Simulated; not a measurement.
# C2H6O2S2W: results and run times by method

C2H6O2S2W has 13 atoms, and is taken here with a charge of +1 and with spin multiplicity 2. A run at the PBE0-D4/def2-TZVP level (274 basis functions) needed 8.0 s, on one NVIDIA H100 GPU and 2 threads of an AMD EPYC 7R13 (Zen 3). Every run below took under five minutes.

Neighbour distances: W–S 2.34 Å, W–O 1.72 Å, C–S 1.84 Å, C–H 1.10 Å. Single points, run with an electronic-structure code. Settings: def2-TZVP (274 functions); unrestricted; no search from other starts; core potential. Hardware for each run: one NVIDIA H100 GPU and 2 threads of an AMD EPYC 7R13 (Zen 3).

| Method | Energy (hartree) | Wall time | Notes |
| --- | --- | --- | --- |
| PBE-D4 | −1093.21046 | 6.0 s | started from an earlier run |
| LC-ωPBE | −1093.33432 | 5.5 s | started from an earlier run |
| PBE0-D4 | −1093.18752 | 8.0 s |  |

No ratio to PBE-D4 is drawn for LC-ωPBE or PBE0-D4, because of different settings or a start from an earlier run.

The starting geometry is the same as above. Geometry optimisation, computed with an electronic-structure code. Settings: def2-SVP (154 functions); unrestricted; no search from other starts; core potential. r²SCAN-D4 took 3.3 min on 2 threads of an AMD EPYC 7R13 (Zen 3). Result: energy −1093.04129 hartree.

The PBE0-D4/def2-TZVP run was launched with `dft run in.yaml --threads 2 --pin off --events-out ev --progress --plain --max-ram 32768MiB --backend cuda --devices 0, --max-vram 18GiB`.

Each time is the wall time of a single run on a shared host, where other jobs can slow it. Other jobs may have used the GPU too. The program was a development build of December 2026, and later builds may differ in speed. The results hold for the settings shown, and need not be converged.
